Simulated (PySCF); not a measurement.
The cost of calculations on C7H10O

C7H10O (SMILES COC1C=CCC=C1) has 18 atoms, and is taken here as neutral and with spin multiplicity 1. An NMR calculation at the PBE0/pcSseg-1 level (186 basis functions) finished in 84 s in PySCF, on 1 thread of an Intel Xeon at 2.5 GHz. Every run below took under five minutes.

Neighbour distances: C–O 1.40 to 1.42 Å, C–C 1.32 to 1.51 Å, C–H 1.08 to 1.11 Å. NMR calculation with fields on a grid, run with PySCF 2.14.0 (with in-house routines). Settings: pcSseg-1 (186 functions); density fitting. PBE0 took 84 s on 1 thread of an Intel Xeon at 2.5 GHz. Result: mean C shielding 86.7 ppm, mean H shielding 27.18 ppm, HOMO–LUMO gap 7.52 eV.

Another geometry was used too. Neighbour distances: C–O 1.39 to 1.42 Å, C–C 1.33 to 1.50 Å, C–H 1.09 to 1.11 Å. Single point, run with PySCF 2.14.0 (with in-house routines). Settings: def2-TZVP (308 functions); density fitting; continuum solvent, chloroform. CAM-B3LYP took 84 s on 1 thread of an Intel Xeon at 2.5 GHz. Result: energy −347.88531 hartree, HOMO–LUMO gap 9.77 eV, dipole 1.60 D.

Times are wall-clock times, each measured once on a shared host, where other jobs can slow it. Results belong to these settings; their convergence is not shown here.
